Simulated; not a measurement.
# How long does r²SCAN take for CH3F3Ti?

CH3F3Ti has 8 atoms, and is taken here as neutral and with spin multiplicity 1. A run at the r²SCAN-D4/def2-SVP level (102 basis functions) needed 2.4 s, on 2 threads of an Arm Neoverse V2. Every run below took under ten seconds.

Neighbour distances: Ti–F 1.72 to 2.44 Å, Ti–C 1.90 Å, F–H 0.95 Å, C–H 1.09 Å. Single points, computed with an electronic-structure code. Each run used 2 threads of an Arm Neoverse V2.

| Method | Basis | Energy (hartree) | HOMO–LUMO gap (eV) | Wall time | Notes |
| --- | --- | --- | --- | --- | --- |
| r²SCAN-D4 | def2-SVP (102 functions) | −1188.44798 | 2.29 | 2.4 s | no search from other starts |
| HF | STO-3G (41 functions) | −1173.13125 | – | 0.22 s |  |

No cost ratio is given, since the runs differ in settings.

The r²SCAN-D4/def2-SVP run was launched with `dft run input.yaml --threads 2 --pin off --max-ram 5220MiB --events-out events.jsonl --progress --plain --runs-dir runs`.

Each time is the wall time of a single run on a host shared with other jobs, which makes it rough. The program was a development build of December 2026, and later builds may differ in speed. Unless noted, its times include a search for a lower state from other starts. Results belong to these settings; their convergence is not shown here.
